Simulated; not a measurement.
# What PBE and r²SCAN cost for LiSc2AlN2

The system is a crystal of composition LiSc2AlN2. A run at the r²SCAN level (6 atoms, 10×10×10 k mesh) took 17 s, on 1 thread of an Intel Xeon Platinum 8488C (Sapphire Rapids).

Cell: 6 atoms, space group I4/mmm, edges of 5.151 Å, angles of 129.1°, 129.1° and 74.9°, 13.37 Å³ per atom. Single points with forces and stress, run with an electronic-structure code. Settings: a 10×10×10 k mesh; no spin polarisation. Each one ran with 1 thread of an Intel Xeon Platinum 8488C (Sapphire Rapids).

| Method | Basis | Gap (eV) | Pressure (GPa) | Largest force (eV/Å) | Wall time | Notes |
| --- | --- | --- | --- | --- | --- | --- |
| PBE | PAW, 420 eV | none | 0.0 | 0.001 | 84 s | also bands on a path, DOS, Bader charges, populations and fields on a grid |
| r²SCAN | PAW, 500 eV | none | −1.4 | 0.171 | 17 s |  |

No cost ratio is given, since the runs differ in settings.

The r²SCAN run was launched with `dft run input.yaml --threads 1 --pin off --max-ram 2560MiB --backend cpu --events-out ev --progress --plain --runs-dir out`.

Times are wall-clock times, each measured once on a host shared with other jobs, which makes it rough. The times of the program are those of a development build of December 2026. Results belong to these settings; their convergence is not shown here.
